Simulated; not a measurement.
Timings for GaNH2: PBE, CCSDT(Q) and more

GaNH2 has 4 atoms, and is taken here as neutral and with spin multiplicity 1. A run at the CCSDT(Q)/cc-pVTZ level (101 basis functions) finished in 8.5 s, on one NVIDIA H100 GPU and 2 threads of an AMD EPYC 7R13 (Zen 3).

Neighbour distances: Ga–N 1.69 Å, Ga–H 1.53 Å, N–H 1.01 Å. Single points, computed with an electronic-structure code.

Method    Basis                       Energy (hartree)  Correlation energy (hartree)  HOMO–LUMO gap (eV)  Dipole (D)  Wall time  Hardware                                            Notes
PBE       cc-pVTZ (101 functions)     −1980.45157       –                             3.31                –           1.0 s      1 thread, AMD EPYC 7R13 (Zen 3)
B97M-V    cc-pVTZ (101 functions)     −1980.42666       –                             –                   –           3.7 s      1 thread, AMD EPYC 7R13 (Zen 3)
r²SCAN    cc-pVTZ (101 functions)     −1980.76397       –                             –                   2.69        2.3 s      1 thread, AMD EPYC 7R13 (Zen 3)                     also forces
HF        cc-pVTZ (101 functions)     −1978.84154       –                             –                   –           5.0 s      1 thread, AMD EPYC 7R13 (Zen 3)                     unrestricted
B3LYP     cc-pVTZ (101 functions)     −1980.85881       –                             –                   –           1.2 s      1 thread, AMD EPYC 7R13 (Zen 3)
PBE0      cc-pVTZ (101 functions)     −1980.48365       –                             5.16                2.94        1.6 s      1 thread, AMD EPYC 7R13 (Zen 3)                     also forces
ωB97M-V   cc-pVTZ (101 functions)     −1980.67463       –                             9.13                3.10        4.6 s      1 thread, AMD EPYC 7R13 (Zen 3)                     also forces
B2PLYP    cc-pVTZ (101 functions)     −1980.35197       –                             –                   –           2.6 s      1 thread, AMD EPYC 7R13 (Zen 3)                     15 frozen orbitals
RPA@PBE   cc-pVTZ (101 functions)     −1979.29371       −0.49081                      –                   –           2.3 s      1 thread, AMD EPYC 7R13 (Zen 3)                     15 frozen orbitals
CCSD(T)   cc-pVTZ (101 functions)     −1979.16486       −0.32329                      –                   –           8.5 s      1 thread, AMD EPYC 7R13 (Zen 3)                     15 frozen orbitals; also forces
CCSD(T)   def2-QZVPP (206 functions)  −1979.19040       −0.33936                      –                   –           5.5 s      1 × NVIDIA H100 + 2 threads, AMD EPYC 7R13 (Zen 3)  15 frozen orbitals
BCCD(T)   cc-pVTZ (101 functions)     −1979.16483       −0.32326                      –                   –           3.0 s      1 thread, AMD EPYC 7R13 (Zen 3)                     15 frozen orbitals
CCSDT(Q)  cc-pVTZ (101 functions)     −1979.16685       −0.32527                      –                   –           8.5 s      1 × NVIDIA H100 + 2 threads, AMD EPYC 7R13 (Zen 3)  15 frozen orbitals
CCSDTQ    cc-pVDZ (51 functions)      −1979.02290       −0.27517                      –                   –           11 s       1 × NVIDIA H100 + 2 threads, AMD EPYC 7R13 (Zen 3)  15 frozen orbitals

With matching settings and hardware, B2PLYP/cc-pVTZ took about 2.6 times as long as PBE/cc-pVTZ, RPA@PBE/cc-pVTZ about 2.3 times and BCCD(T)/cc-pVTZ about 3.0 times. No ratio to PBE/cc-pVTZ is drawn for some of the others, since the runs differ in hardware or settings. CCSDT(Q)/cc-pVTZ lies 1.99 millihartree below CCSD(T)/cc-pVTZ.

Neighbour distances: Ga–N 1.69 Å, Ga–H 1.53 Å, N–H 1.01 Å. Single points, run with an electronic-structure code. Each run used 2 threads of an Intel Xeon 6975P-C (Granite Rapids).

Method  Basis                       Energy (hartree)  Correlation energy (hartree)  Wall time  Notes
PBE-D4  def2-TZVPP (107 functions)  −1980.42204       –                             0.45 s
MP2     def2-QZVPP (206 functions)  −1979.56669       −0.71565                      2.9 s      10 frozen orbitals

No ratio is drawn from the two times, since the runs differ in settings.

The CCSDT(Q)/cc-pVTZ run was launched with:
    dft run in.yaml --threads 2 --pin off --events-out ev --progress --plain --max-ram 16896MiB --backend cuda --devices 0, --max-vram 18GiB

Times are wall-clock times, each measured once on a host shared with other jobs, which makes it rough. Other jobs may have used the GPU too. The times of the program are those of a development build of December 2026. Unless noted, its times include a search for a lower state from other starts. The results hold for the settings shown, and need not be converged.
